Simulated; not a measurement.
# The cost of calculations on C30H12N10S10

C30H12N10S10 has 62 atoms, and is taken here with a charge of +1 and with spin multiplicity 2. A run at the PBE0-D4/def2-SVP level (800 basis functions) finished in 18 s, on one NVIDIA H100 GPU and 4 threads of an AMD EPYC 7R13 (Zen 3). Every run below took under a minute.

Neighbour distances: C–S 1.73 to 1.77 Å, C–N 1.31 to 1.36 Å, C–C 1.38 to 1.45 Å, C–H 1.10 Å. Single points, run with an electronic-structure code. Settings: def2-SVP (800 functions); unrestricted; no search from other starts; density fitting. Each one ran with one NVIDIA H100 GPU and 4 threads of an AMD EPYC 7R13 (Zen 3).

| Method | Energy (hartree) | Wall time | Notes |
| --- | --- | --- | --- |
| PBE-D4 | −5673.66109 | 11 s | started from an earlier run |
| PBE0-D4 | −5673.93817 | 18 s |  |

No cost ratio is given, since the runs differ in settings.

The PBE0-D4 run was launched with `dft run in.yaml --threads 4 --pin off --events-out ev --progress --plain --max-ram 66560MiB --backend cuda --devices 0, --max-vram 37GiB`.

Times are wall-clock times, each measured once on a host shared with other jobs, which makes it rough. Other jobs may have used the GPU too. The times of the program are those of a development build of December 2026. Results belong to these settings; their convergence is not shown here.
